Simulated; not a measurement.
# Timings for C2H7AlBFSi: LDA, CCSD(T) and more

C2H7AlBFSi has 13 atoms, and is taken here as neutral and with spin multiplicity 1. A run at the CCSD(T)/def2-TZVPP level (306 basis functions) needed 19 min, on 4 threads of an Arm Neoverse V2.

Neighbour distances include: Al–Si 2.74 Å, Si–C 1.85 to 1.91 Å, Al–C 2.06 Å, Al–B 2.01 Å. Single points, computed with an electronic-structure code. Hardware for each run: 4 threads of an Arm Neoverse V2.

| Method | Basis | Energy (hartree) | Correlation energy (hartree) | HOMO–LUMO gap (eV) | Dipole (D) | Wall time | Notes |
| --- | --- | --- | --- | --- | --- | --- | --- |
| LDA | def2-TZVPP (306 functions) | −733.26109 | – | 2.73 | – | 2.0 s |  |
| revPBE-D4 | def2-TZVPP (306 functions) | −736.99677 | – | 2.86 | – | 3.2 s |  |
| B97M-V | def2-TZVPP (306 functions) | −736.99780 | – | 3.20 | – | 14 s |  |
| r²SCAN-D4 | def2-TZVPP (306 functions) | −736.98843 | – | 3.23 | 2.50 | 7.5 s | also forces |
| HSE06-D4 | def2-TZVPP (306 functions) | −736.66447 | – | 3.90 | – | 6.0 s |  |
| PBE0-D4 | def2-TZVPP (306 functions) | −736.68859 | – | 4.66 | – | 4.9 s |  |
| r²SCAN0-D4 | def2-TZVPP (306 functions) | −736.95857 | – | 4.91 | – | 9.0 s |  |
| B2PLYP | def2-TZVPP (306 functions) | −736.74726 | – | – | – | 10 s | 14 frozen orbitals |
| MP2 | def2-QZVPP (578 functions) | −735.86468 | −0.96285 | – | – | 41 s | 14 frozen orbitals |
| RPA@PBE | def2-TZVPP (306 functions) | −736.31543 | −1.51335 | – | – | 11 s | 14 frozen orbitals |
| CCSD(T) | def2-TZVPP (306 functions) | −735.86271 | −0.98594 | – | – | 19 min | 14 frozen orbitals |

With matching settings and hardware, B2PLYP/def2-TZVPP took about 4.9 times as long as LDA/def2-TZVPP, RPA@PBE/def2-TZVPP about 5.4 times and CCSD(T)/def2-TZVPP about 540 times. No ratio to LDA/def2-TZVPP is drawn for r²SCAN-D4/def2-TZVPP or MP2/def2-QZVPP, since the runs differ in settings.

The CCSD(T)/def2-TZVPP run was launched with `dft run in.yaml --threads 4 --pin off --events-out ev --progress --plain --max-ram 10444MiB`.

Each time is the wall time of a single run on a shared host, where other jobs can slow it. The program was a development build of December 2026, and later builds may differ in speed. Unless noted, its times include a search for a lower state from other starts. The results hold for the settings shown, and need not be converged.
